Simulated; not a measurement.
# Si16C16AsH3: results and run times by method

The system is a slab of composition Si16C16AsH3. A run at the HSE06-D3(BJ) level (36 atoms, 3×2×1 k mesh) took 3.0 min, on 8 threads of an Arm Neoverse V2. Every run below took under five minutes.

Cell: 36 atoms, edges of 6.166, 8.720 and 20.124 Å, angles of 90°. Single points, run with an electronic-structure code. Settings: a 3×2×1 k mesh; no spin polarisation. Hardware for each run: 8 threads of an Arm Neoverse V2.

| Method | Basis | Gap (eV) | Largest force (eV/Å) | Wall time | Notes |
| --- | --- | --- | --- | --- | --- |
| PBE-D3(BJ) | PAW, 420 eV | 0.33 | 3.401 | 6.2 s | also forces |
| PBEsol | PAW, 420 eV | 0.33 | 3.414 | 6.2 s | also forces |
| r²SCAN+rVV10 | PAW, 500 eV | 0.46 | 3.796 | 83 s | also forces |
| HSE06-D3(BJ) | PAW, 420 eV | 0.94 | – | 3.0 min |  |

No ratio to PBE-D3(BJ) is drawn for r²SCAN+rVV10 or HSE06-D3(BJ), since the runs differ in settings. The gap is 0.61 eV wider with HSE06-D3(BJ) than with PBE-D3(BJ). The forces show that the atoms are well away from equilibrium.

The HSE06-D3(BJ) run was launched with `dft run input.yaml --threads 8 --pin off --max-ram 15360MiB --backend cpu --events-out ev --progress --plain --runs-dir out`.

Each time is the wall time of a single run on a shared host, where other jobs can slow it. The times of the program are those of a development build of December 2026. Gaps lie between the cell's highest filled and lowest empty level on the k mesh. The results hold for the settings shown, and need not be converged.
